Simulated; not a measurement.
# Timings for InGaSiH4F: HF and r²SCAN

InGaSiH4F has 8 atoms, and is taken here with a charge of +1 and with spin multiplicity 1. A run at the r²SCAN-D4/def2-SVP level (110 basis functions) finished in 2.5 s, on 2 threads of an Arm Neoverse V2. Every run below took under a minute.

Neighbour distances: In–F 2.46 Å, Ga–F 2.04 Å, Si–H 1.46 to 1.49 Å. No bond of normal length joins InGaF and SiH4, which come within 3.10 Å. Single points, computed with an electronic-structure code. Each run used 2 threads of an Arm Neoverse V2.

| Method | Basis | Energy (hartree) | HOMO–LUMO gap (eV) | Wall time | Notes |
| --- | --- | --- | --- | --- | --- |
| r²SCAN-D4 | def2-SVP (110 functions) | −2506.14430 | 5.00 | 2.5 s | no search from other starts; core potential |
| HF | STO-3G (63 functions) | −7969.52596 | – | 10 s |  |

No cost ratio is given, since the runs differ in settings.

The r²SCAN-D4/def2-SVP run was launched with `dft run input.yaml --threads 2 --pin off --max-ram 4350MiB --events-out events.jsonl --progress --plain --runs-dir runs`.

Times are wall-clock times, each measured once on a host shared with other jobs, which makes it rough. The program was a development build of December 2026, and later builds may differ in speed. Unless noted, its times include a search for a lower state from other starts. Results belong to these settings; their convergence is not shown here.
